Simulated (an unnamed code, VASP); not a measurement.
ScPd: results and run times by method

The system is a crystal of composition ScPd. A relaxation of cell and atoms at the r²SCAN level (4 atoms, 12×12×8 k mesh) finished in 2.7 min in the unnamed code, on 1 thread of an Arm Neoverse V1.

Starting cell: 4 atoms, space group P6_3/mmc, edges of 4.102, 4.102 and 5.510 Å, angles of 90°, 90° and 120°, 20.07 Å³ per atom. Relaxation of cell and atoms, run with the unnamed code. Settings: plane waves to 500 eV with PAW; a 12×12×8 k mesh; no spin polarisation. r²SCAN took 2.7 min on 1 thread of an Arm Neoverse V1. Result: relaxed volume 20.02 Å³/atom, no gap.

Starting cell: 4 atoms, space group P6_3/mmc, edges of 4.081, 4.081 and 5.434 Å, angles of 90°, 90° and 120°, 19.59 Å³ per atom. Relaxation of cell and atoms, computed with VASP 6.6.1. Settings: plane waves to 500 eV with PAW (Pd, Sc_sv); a 12×12×8 k mesh; no spin polarisation; PBEsol. Result: relaxed volume 19.60 Å³/atom, no gap.

The r²SCAN run was launched with:
    dft run input.yaml --threads 1 --pin off --max-ram 2560MiB --backend cpu --events-out ev --progress --plain --runs-dir out

Times are wall-clock times, each measured once on a shared host, where other jobs can slow it. The unnamed code was a development build of December 2026, and later builds may differ in speed. The results hold for the settings shown, and need not be converged.
